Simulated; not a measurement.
# Timings for CaLu2Te4: PBE, HSE06 and more

The system is a crystal of composition CaLu2Te4. A run at the HSE06 level (7 atoms, 2×4×2 k mesh) took 2.8 min, on 4 threads of an Arm Neoverse V1. Every run below took under five minutes.

Cell: 7 atoms, space group P2/m, edges of 7.412, 4.338 and 7.690 Å, angles of 90°, 107.7° and 90°, 33.65 Å³ per atom. Single points with forces, stress and bands on a path, computed with an electronic-structure code. Settings: no spin polarisation. Each run used 4 threads of an Arm Neoverse V1.
- PBE (plane waves to 420 eV with PAW; 4×6×4 mesh; also fields on a grid): 28 s; gap 0.62 eV, pressure 0.5 GPa, largest force 0.089 eV/Å
- r²SCAN (plane waves to 500 eV with PAW; 4×6×4 mesh): 34 s; gap 0.96 eV, pressure 0.0 GPa, largest force 0.004 eV/Å
- HSE06 (plane waves to 420 eV with PAW; 2×4×2 mesh): 2.8 min; gap 1.30 eV, pressure 0.4 GPa, largest force 0.034 eV/Å
- PBE0 (plane waves to 420 eV with PAW; 2×4×2 mesh; also fields on a grid): 2.8 min; gap 1.96 eV, pressure 0.3 GPa, largest force 0.039 eV/Å

No ratio to PBE is drawn for r²SCAN, HSE06 or PBE0, since the runs differ in settings.

Starting cell: 7 atoms, space group P2/m, edges of 7.427, 4.348 and 7.722 Å, angles of 90°, 107.6° and 90°, 33.95 Å³ per atom. Relaxation of cell and atoms, computed with an electronic-structure code. Further output: fields on a grid. Settings: plane waves to 500 eV with PAW; a 4×6×4 k mesh; no spin polarisation. r²SCAN took 2.1 min on 4 threads of an Arm Neoverse V1. Result: relaxed volume 33.65 Å³/atom, gap 0.96 eV.

The HSE06 run was launched with `dft run input.yaml --threads 4 --pin off --max-ram 5529MiB --backend cpu --events-out ev --progress --plain --runs-dir out`.

Each time is the wall time of a single run on a shared host, where other jobs can slow it. The program was a development build of December 2026, and later builds may differ in speed. Gaps are read on the k mesh, which can miss the band edges. The results hold for the settings shown, and need not be converged.
